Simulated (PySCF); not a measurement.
# What BP86 and PBE0 cost for CH5FN2O

CH5FN2O (SMILES F.NC(N)=O) has 10 atoms, and is taken here as neutral and with spin multiplicity 1. An NMR calculation at the PBE0/pcSseg-1 level (110 basis functions) took 21 s in PySCF, on 1 thread of an Intel Xeon Platinum 8259CL (Cascade Lake). Every run below took under a minute.

Neighbour distances: C–O 1.24 Å, C–N 1.35 to 1.36 Å, F–H 0.97 Å, N–H 1.01 to 1.02 Å. No bond of normal length joins CH4N2O and HF, which come within 1.54 Å. NMR calculations, computed with PySCF 2.14.0 (with in-house routines). Settings: pcSseg-1 (110 functions); density fitting. Hardware for each run: 1 thread of an Intel Xeon Platinum 8259CL (Cascade Lake).

| Method | Mean C shielding (ppm) | Mean H shielding (ppm) | HOMO–LUMO gap (eV) | Wall time | Notes |
| --- | --- | --- | --- | --- | --- |
| BP86 | 20.9 | 26.03 | 6.71 | 22 s |  |
| PBE0 | 20.9 | 25.80 | 8.97 | 21 s | also field gradients |

No cost ratio is given, since the runs differ in settings.

Each time is the wall time of a single run on a shared host, where other jobs can slow it. The results hold for the settings shown, and need not be converged.
